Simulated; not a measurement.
C2H2FZn: results and run times by method

C2H2FZn has 6 atoms, and is taken here as neutral and with spin multiplicity 2. A run at the r²SCAN-D4/def2-SVP level (83 basis functions) needed 2.7 s, on 1 thread of an Intel Xeon 6975P-C (Granite Rapids).

Neighbour distances: Zn–F 1.83 Å, C–C 1.20 Å, C–H 1.05 to 1.06 Å. No bond of normal length joins C2H2 and ZnF, which come within 2.71 Å. Single points, run with an electronic-structure code. Settings: unrestricted. Each run used 1 thread of an Intel Xeon 6975P-C (Granite Rapids).

Method     Basis                    Energy (hartree)  Wall time  Notes
r²SCAN-D4  def2-SVP (83 functions)  −1956.05216       2.7 s      no search from other starts
HF         STO-3G (35 functions)    −1931.33690       2.4 s

No cost ratio is given, since the runs differ in settings. ⟨S²⟩ of the unrestricted determinant reaches 1.81, against 0.75 for a pure spin state.

The r²SCAN-D4/def2-SVP run was launched with:
    dft run input.yaml --threads 1 --pin off --max-ram 2610MiB --events-out events.jsonl --progress --plain --runs-dir runs

Each time is the wall time of a single run on a shared host, where other jobs can slow it. The program was a development build of December 2026, and later builds may differ in speed. Unless noted, its times include a search for a lower state from other starts. The results hold for the settings shown, and need not be converged.
